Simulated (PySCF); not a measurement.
# C2H6KOS: results and run times by method

C2H6KOS has 11 atoms, and is taken here with a charge of +1 and with spin multiplicity 1. A run at the PBE0-D3(BJ)/def2-TZVP level (199 basis functions) needed 15 s in PySCF, on 1 thread of an Arm Neoverse N1. Every run below took under a minute.

Neighbour distances: K–O 2.39 Å, S–O 1.53 Å, C–S 1.80 Å, C–H 1.10 Å. Single points, computed with PySCF 2.14.0 (with in-house routines). Settings: def2-TZVP (199 functions); density fitting. Hardware for each run: 1 thread of an Arm Neoverse N1.
- r²SCAN-D3(BJ): 46 s; energy −1152.94088 hartree, HOMO–LUMO gap 5.62 eV
- HF: 4.9 s; energy −1150.71035 hartree, HOMO–LUMO gap 11.31 eV
- M06-2X: 32 s; energy −1152.98339 hartree, HOMO–LUMO gap 8.03 eV
- PBE0-D3(BJ): 15 s; energy −1152.60444 hartree, HOMO–LUMO gap 6.59 eV

With matching settings and hardware, M06-2X took about 0.69 times as long as r²SCAN-D3(BJ). A ratio under one can come from fewer iterations or a quieter host. No ratio to r²SCAN-D3(BJ) is drawn for PBE0-D3(BJ), since the runs differ in settings.

Each time is the wall time of a single run on a host shared with other jobs, which makes it rough. Results belong to these settings; their convergence is not shown here.
